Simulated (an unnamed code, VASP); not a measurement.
Sr2TeO at 6 levels of theory: results, times and hardware

The system is a crystal of composition Sr2TeO. A run at the G₀W₀@PBE level (4 atoms, 4×4×4 k mesh) finished in 46 min in VASP, with 1 MPI rank on an AMD EPYC (Zen 5).

Cell: 4 atoms, space group R-3m, edges of 7.430 Å, angles of 32.3°, 26.08 Å³ per atom. Single points, computed with VASP 6.6.1. Settings: no spin polarisation.

Method       Basis                                k mesh  Gap (eV)  Pressure (GPa)  Largest force (eV/Å)  Wall time  Hardware                                         Notes
PBE          PAW (O, Sr_sv, Te), 520 eV           8×8×8   1.06      0.8             0.056                 8.5 min    1 MPI rank, Intel Xeon 6975P-C (Granite Rapids)  also forces and stress
r²SCAN       PAW (O, Sr_sv, Te), 520 eV           8×8×8   1.40      0.2             0.000                 31 min     1 MPI rank, Intel Xeon 6975P-C (Granite Rapids)  also forces and stress
HSE06        PAW (O, Sr_sv, Te), 520 eV           4×4×4   1.82      −0.1            0.082                 2.7 h      1 MPI rank, Intel Xeon (Emerald Rapids)          also forces and stress
G₀W₀@PBE     PAW (O_GW, Sr_sv_GW, Te_GW), 500 eV  4×4×4   1.99      –               –                     46 min     1 MPI rank, AMD EPYC (Zen 5)                     185 bands; screening to 80 eV; PRECFOCK = Fast
G₀W₀@PBEsol  PAW (O_GW, Sr_sv_GW, Te_GW), 500 eV  4×4×4   1.99      –               –                     42 min     1 MPI rank, AMD EPYC (Zen 5)                     154 bands; screening to 100 eV; PRECFOCK = Fast
G₀W₀@r²SCAN  PAW (O_GW, Sr_sv_GW, Te_GW), 500 eV  2×2×2   1.85      –               –                     10 min     1 MPI rank, Intel Xeon                           46 bands; screening to 60 eV; PRECFOCK = Fast

With matching settings and hardware, r²SCAN took about 3.7 times as long as PBE. No ratio to PBE is drawn for the other higher levels, since the runs differ in hardware and settings. The gap is 0.34 eV wider with r²SCAN than with PBE. The 1.99 eV of G₀W₀@PBE is a quasiparticle gap; its starting point has 1.06 eV. The times of r²SCAN and HSE06 include a first step with PBE, which took 6.6 min and 71 s. Of the 10 min for G₀W₀@r²SCAN, the GW step itself took 60 s.

The cell is the same as above. Single points, run with the unnamed code. Settings: no spin polarisation.

Method    Basis        k mesh  Gap (eV)  Pressure (GPa)  Largest force (eV/Å)  Notes
PBE       PAW, 420 eV  6×6×6   1.08      0.6             0.059                 also forces, stress and fields on a grid
r²SCAN    PAW, 500 eV  6×6×6   1.43      0.0             0.001                 also forces and stress
HSE06     PAW, 420 eV  4×4×4   1.83      −0.1            0.060                 also forces, stress and bands on a path
G₀W₀@PBE  PAW, 420 eV  4×4×4   2.17      –               –                     720 empty bands; screening to 210 eV; contour deformation

No ratio to PBE is drawn for r²SCAN, HSE06 or G₀W₀@PBE, since the runs differ in hardware and settings. The 2.17 eV of G₀W₀@PBE is a quasiparticle gap; its starting point has 1.07 eV.

Each step of the G₀W₀@PBE (VASP) run was launched with:
    mpirun -np 1 vasp_std > vasp.out

Each time is the wall time of a single run on a shared host, where other jobs can slow it. The unnamed code was a development build of December 2026. Gaps are read on the k mesh, which can miss the band edges. The 2×2×2 mesh is coarse, and a denser one would cost more. Results belong to these settings; their convergence is not shown here.
